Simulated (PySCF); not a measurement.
# The cost of calculations on C6H5Cl

C6H5Cl (SMILES C=C=C=CC=CCl) has 12 atoms, and is taken here as neutral and with spin multiplicity 1. An NMR calculation at the PBE0/6-31++G** level (160 basis functions) finished in 11 s in PySCF, on 1 thread of an Arm Neoverse V2.

Neighbour distances: C–Cl 1.72 Å, C–C 1.25 to 1.43 Å, C–H 1.08 Å. NMR calculations, computed with PySCF 2.14.0 (with in-house routines). Settings: density fitting. Hardware for each run: 1 thread of an Arm Neoverse V2.
- CAM-B3LYP (STO-3G, 44 functions; also field gradients): 3.8 s; mean C shielding 118.6 ppm, mean H shielding 27.10 ppm, HOMO–LUMO gap 7.07 eV
- PBE0 (6-31++G**, 160 functions): 11 s; mean C shielding 67.4 ppm, mean H shielding 25.56 ppm, HOMO–LUMO gap 4.25 eV

No cost ratio is given, since the runs differ in settings.

Times are wall-clock times, each measured once on a host shared with other jobs, which makes it rough. Results belong to these settings; their convergence is not shown here.
